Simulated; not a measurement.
What PBE and RPA@PBE cost for C6H19N3Si

C6H19N3Si has 29 atoms, and is taken here as neutral and with spin multiplicity 1. A run at the RPA@PBE/def2-SVP level (239 basis functions) needed 11 s, on 4 threads of an Arm Neoverse V2, building on an earlier run. Every run below took under a minute.

Neighbour distances include: Si–N 1.73 Å, C–N 1.45 Å, C–C 1.53 Å, Si–H 1.51 Å. Single points, computed with an electronic-structure code. Settings: no search from other starts. Each run used 4 threads of an Arm Neoverse V2.

Method     Basis                      Energy (hartree)  Correlation energy (hartree)  HOMO–LUMO gap (eV)  Wall time  Notes
PBE-D4     def2-SVP (239 functions)   −692.83730        –                             5.59                4.0 s      started from an earlier run
r²SCAN-D4  def2-TZVP (430 functions)  −693.80461        –                             6.05                16 s       started from an earlier run
HF         6-31G (132 functions)      −690.38123        –                             14.82               1.6 s
B3LYP-D4   6-31G (132 functions)      −693.78232        –                             7.58                3.4 s
PBE0-D4    def2-SVP (239 functions)   −692.93350        –                             7.84                7.5 s      started from an earlier run
MP2        def2-SVP (239 functions)   −691.71304        −1.46735                      –                   6.5 s      14 frozen orbitals; started from an earlier run
RPA@PBE    def2-SVP (239 functions)   −692.59361        −2.42673                      –                   11 s       14 frozen orbitals; started from an earlier run

At the same numerical settings on the same kind of machine, B3LYP-D4/6-31G took about 2.2 times as long as HF/6-31G. No ratio to HF/6-31G is drawn for PBE0-D4/def2-SVP, MP2/def2-SVP or RPA@PBE/def2-SVP, since the runs differ in settings.

The RPA@PBE/def2-SVP run was launched with:
    dft run in.yaml --threads 4 --pin off --events-out ev --progress --plain --max-ram 6963MiB

Times are wall-clock times, each measured once on a shared host, where other jobs can slow it. The times of the program are those of a development build of December 2026. The results hold for the settings shown, and need not be converged.
